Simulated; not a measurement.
# The cost of calculations on NbTe2

NbTe2 has 3 atoms, and is taken here with a charge of −1 and with spin multiplicity 3, which need not be its ground state. A run at the PBE0-D4/def2-TZVPD level (158 basis functions) took 36 s, on 2 threads of an Arm Neoverse V1. Every run below took under a minute.

Neighbour distances: Te–Te 2.72 Å, Nb–Te 2.65 Å. Single points, run with an electronic-structure code. Settings: def2-TZVPD (158 functions); unrestricted; no search from other starts; core potential. Each one ran with 2 threads of an Arm Neoverse V1.
- PBE-D4 (started from an earlier run): 12 s; energy −593.09006 hartree
- r²SCAN-D4 (started from an earlier run): 21 s; energy −593.31665 hartree
- PBE0-D4: 36 s; energy −593.08810 hartree

No ratio to PBE-D4 is drawn for r²SCAN-D4 or PBE0-D4, because of different settings or a start from an earlier run. The highest filled level lies above zero in at least one run, where the extra charge is then held only by the finite basis. ⟨S²⟩ of the unrestricted determinant reaches 3.06, against 2.00 for a pure spin state.

The PBE0-D4 run was launched with `dft run in.yaml --threads 2 --pin off --events-out ev --progress --plain --max-ram 4352MiB`.

Times are wall-clock times, each measured once on a host shared with other jobs, which makes it rough. The times of the program are those of a development build of December 2026. Results belong to these settings; their convergence is not shown here.
